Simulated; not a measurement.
# Na2Te: results and run times by method

Na2Te has 3 atoms, and is taken here as neutral and with spin multiplicity 5, which need not be its ground state. A run at the CCSD(T)/def2-TZVPP level (114 basis functions) needed 14 s, on 4 threads of an Arm Neoverse V2, building on an earlier run.

No bond of normal length joins Na, Na and Te, which come within 4.32 Å. Single points, run with an electronic-structure code. Settings: unrestricted; no search from other starts. Each one ran with 4 threads of an Arm Neoverse V2.

| Method | Basis | Energy (hartree) | Correlation energy (hartree) | Wall time | Notes |
| --- | --- | --- | --- | --- | --- |
| BLYP-D4 | def2-TZVP (114 functions) | −592.49736 | – | 2.5 s | core potential; started from an earlier run |
| PBE-D4 | def2-TZVP (114 functions) | −592.30113 | – | 2.9 s | core potential; started from an earlier run |
| B97M-V | def2-TZVP (114 functions) | −592.44619 | – | 15 s | core potential; started from an earlier run |
| r²SCAN-D4 | def2-TZVP (114 functions) | −592.58102 | – | 7.0 s | core potential; started from an earlier run |
| HF | STO-3G (45 functions) | −6866.45944 | – | 0.25 s |  |
| B3LYP-D4 | def2-TZVP (114 functions) | −592.66356 | – | 3.4 s | core potential; started from an earlier run |
| r²SCAN0-D4 | def2-TZVP (114 functions) | −592.54425 | – | 8.0 s | core potential; started from an earlier run |
| ωB97M-V | def2-TZVP (114 functions) | −592.47407 | – | 19 s | core potential; started from an earlier run |
| MP2 | def2-TZVP (114 functions) | −591.44828 | −0.74109 | 1.2 s | 6 frozen orbitals; core potential; started from an earlier run |
| RPA@PBE | def2-TZVP (114 functions) | −591.73468 | −1.04533 | 2.9 s | 6 frozen orbitals; core potential; started from an earlier run |
| CCSD(T) | def2-TZVPP (114 functions) | −591.45396 | −0.74678 | 14 s | 6 frozen orbitals; core potential; started from an earlier run |

No ratio to PBE-D4/def2-TZVP is drawn for the higher levels, because of different settings or a start from an earlier run.

The CCSD(T)/def2-TZVPP run was launched with `dft run in.yaml --threads 4 --pin off --events-out ev --progress --plain --max-ram 3916MiB`.

Each time is the wall time of a single run on a host shared with other jobs, which makes it rough. The times of the program are those of a development build of December 2026. The results hold for the settings shown, and need not be converged.
